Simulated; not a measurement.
# SiSbH3F at 2 levels of theory: results, times and hardware

SiSbH3F (SMILES F[SiH-][SbH2]) has 6 atoms, and is taken here with a charge of −1 and with spin multiplicity 3, which need not be its ground state. A run at the PBE0/def2-TZVPD level (166 basis functions) took 59 s, on 1 thread of an AMD EPYC (Zen 3). Every run below took under a minute.

Neighbour distances: Si–Sb 2.74 Å, Si–F 1.74 Å, Sb–H 1.73 to 1.74 Å, Si–H 1.56 Å. Single point, computed with an electronic-structure code. Settings: def2-TZVPD (166 functions); unrestricted; core potential. PBE0 took 59 s on 1 thread of an AMD EPYC (Zen 3). Result: energy −631.21114 hartree.

Another geometry was used too. Neighbour distances: Si–Sb 2.53 Å, Si–F 1.74 Å, Sb–H 1.76 to 1.77 Å, Si–H 1.53 Å. Single point, run with an electronic-structure code. Settings: def2-SVPD (103 functions); unrestricted; no search from other starts; core potential. r²SCAN-D4 took 16 s on 1 thread of an AMD EPYC (Zen 3). Result: energy −631.21777 hartree.

The highest filled level lies above zero in at least one run, where the extra charge is then held only by the finite basis.

The PBE0/def2-TZVPD run was launched with `dft run input.yaml --threads 1 --pin off --max-ram 2610MiB --events-out events.jsonl --progress --plain --runs-dir runs`.

Each time is the wall time of a single run on a shared host, where other jobs can slow it. The program was a development build of December 2026, and later builds may differ in speed. Unless noted, its times include a search for a lower state from other starts. Results belong to these settings; their convergence is not shown here.
